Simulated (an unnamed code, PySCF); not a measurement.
# What CCSD(T) cost for C2H5FO3S

C2H5FO3S (SMILES CS(=O)(=O)OCF) has 12 atoms, and is taken here as neutral and with spin multiplicity 1. A run at the CCSD(T)/def2-SVP level (127 basis functions) finished in 38 s in the unnamed code, on 2 threads of an Arm Neoverse V1.

Neighbour distances include: S–O 1.42 to 1.65 Å, C–S 1.79 Å, C–F 1.37 Å, C–O 1.37 Å. NMR calculations, computed with PySCF 2.14.0 (with in-house routines). Settings: density fitting. Each one ran with 1 thread of an Arm Neoverse V1.

| Method | Basis | Mean C shielding (ppm) | Mean H shielding (ppm) | HOMO–LUMO gap (eV) | Notes |
| --- | --- | --- | --- | --- | --- |
| KT2 | pcSseg-1 (151 functions) | 110.2 | 27.38 | 7.43 | also field gradients |
| PBE | def2-TZVP (253 functions) | 109.0 | 27.59 | 7.53 |  |
| PBE0 | pcSseg-1 (151 functions) | 111.8 | 27.50 | 10.23 |  |

No ratio to PBE/def2-TZVP is drawn for PBE0/pcSseg-1, since the runs differ in settings.

Another geometry was used too. Neighbour distances include: S–O 1.46 to 1.71 Å, C–S 1.80 Å, C–F 1.38 Å, C–O 1.40 Å. Single points, computed with the unnamed code. Each run used 2 threads of an Arm Neoverse V1.

| Method | Basis | Energy (hartree) | Correlation energy (hartree) | Wall time | Notes |
| --- | --- | --- | --- | --- | --- |
| MP2 | def2-TZVPP (298 functions) | −801.84214 | −1.50123 | 12 s | 11 frozen orbitals |
| CCSD(T) | def2-SVP (127 functions) | −800.88731 | −1.23947 | 38 s | 11 frozen orbitals |

No ratio is drawn from the two times, since the runs differ in settings.

Neighbour distances include: S–O 1.42 to 1.65 Å, C–S 1.79 Å, C–F 1.37 Å, C–O 1.37 Å. Single point, computed with the unnamed code. Settings: def2-SVP (127 functions); no search from other starts. r²SCAN-D4 took 2.9 s on 2 threads of an Arm Neoverse V1. Result: energy −802.19970 hartree.

The CCSD(T)/def2-SVP run was launched with `dft run input.yaml --threads 2 --pin off --max-ram 4350MiB --events-out events.jsonl --progress --plain --runs-dir runs`.

Times are wall-clock times, each measured once on a host shared with other jobs, which makes it rough. The unnamed code was a development build of December 2026, and later builds may differ in speed. Unless noted, its times include a search for a lower state from other starts. Results belong to these settings; their convergence is not shown here.
